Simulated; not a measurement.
# Timings for Cu4S2: PBE, PBE0 and more

Cu4S2 has 6 atoms, and is taken here as neutral and with spin multiplicity 3, which need not be its ground state. A run at the PBE0-D4/def2-TZVP level (254 basis functions) took 33 s, on 4 threads of an Arm Neoverse V2.

Neighbour distances: Cu–Cu 2.30 to 2.51 Å, Cu–S 2.15 to 2.32 Å. Single points, computed with an electronic-structure code. Settings: def2-TZVP (254 functions); unrestricted; no search from other starts. Each one ran with 4 threads of an Arm Neoverse V2.
- PBE-D4 (started from an earlier run): 13 s; energy −7357.41032 hartree
- r²SCAN-D4 (started from an earlier run): 39 s; energy −7358.60470 hartree
- PBE0-D4: 33 s; energy −7357.42130 hartree

No ratio to PBE-D4 is drawn for r²SCAN-D4 or PBE0-D4, because of different settings or a start from an earlier run.

The PBE0-D4 run was launched with `dft run in.yaml --threads 4 --pin off --events-out ev --progress --plain --max-ram 4787MiB`.

Times are wall-clock times, each measured once on a shared host, where other jobs can slow it. The program was a development build of December 2026, and later builds may differ in speed. The results hold for the settings shown, and need not be converged.
